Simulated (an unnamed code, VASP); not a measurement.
How long does r²SCAN take for TlSbF4?

The system is a crystal of composition TlSbF4. A relaxation of cell and atoms at the r²SCAN+rVV10 level (6 atoms, 6×6×4 k mesh) needed 41 min in VASP, with 1 MPI rank on an AMD EPYC (Zen 5).

Starting cell: 6 atoms, space group P4/mmm, edges of 3.904, 3.904 and 6.595 Å, angles of 90°, 16.75 Å³ per atom. Relaxation of cell and atoms, run with VASP 6.6.1. Settings: plane waves to 660 eV with PAW (F, Sb, Tl_d); a 6×6×4 k mesh; no spin polarisation. r²SCAN+rVV10 took 41 min with 1 MPI rank on an AMD EPYC (Zen 5). Result: relaxed volume 16.47 Å³/atom, gap 3.00 eV.

The time of r²SCAN+rVV10 includes a first relaxation with PBE, which took 6.9 min.

Starting cell: 6 atoms, space group P1, edges of 4.365, 4.357 and 6.961 Å, angles of 90.1°, 89.8° and 90.5°, 22.06 Å³ per atom. Relaxation of cell and atoms, computed with the unnamed code. Settings: plane waves to 420 eV with PAW; a 4×4×4 k mesh; no spin polarisation; PBEsol. Result: relaxed volume 19.52 Å³/atom, gap 4.03 eV.

Each step of the r²SCAN+rVV10 run was launched with:
    mpirun -np 1 vasp_std > vasp.out

Times are wall-clock times, each measured once on a host shared with other jobs, which makes it rough. The unnamed code was a development build of December 2026. Gaps are read on the k mesh, which can miss the band edges. Results belong to these settings; their convergence is not shown here.
